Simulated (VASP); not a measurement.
Timings for NdCu3: PBE and r²SCAN

The system is a crystal of composition NdCu3. A run at the r²SCAN+U level (4 atoms, 5×5×5 k mesh) needed 49 min in VASP, with 1 MPI rank on an AMD EPYC (Zen 5).

Cell: 4 atoms, space group Pm-3m, edges of 4.203 Å, angles of 90°, 18.56 Å³ per atom. Single point with populations and fields on a grid, computed with VASP 6.6.1. Settings: plane waves to 600 eV with PAW (Cu, Nd); a 6×6×6 k mesh; spin-polarised. PBE+U (U = 6 eV on Nd) took 4.8 min with 1 MPI rank on an AMD EPYC (Zen 5). Result: no gap, pressure 0.0 GPa, net moment 3.42 μB.

Another cell: 4 atoms, space group Pm-3m, edges of 4.110 Å, angles of 90°, 17.35 Å³ per atom. Single point, computed with VASP 6.6.1. Settings: plane waves to 800 eV with PAW (Cu, Nd); a 5×5×5 k mesh; no spin polarisation; symmetry off. r²SCAN+U (U = 1.97 eV on Cu, 7.01 eV on Nd) took 49 min with 1 MPI rank on an AMD EPYC (Zen 5). Result: no gap, pressure 1.6 GPa.

The time of r²SCAN+U includes a first step with PBE, which took 9.0 min.

Each step of the r²SCAN+U run was launched with:
    mpirun -np 1 vasp_std > vasp.out

Times are wall-clock times, each measured once on a shared host, where other jobs can slow it. Some runs may not have reached the lowest state. The results hold for the settings shown, and need not be converged.
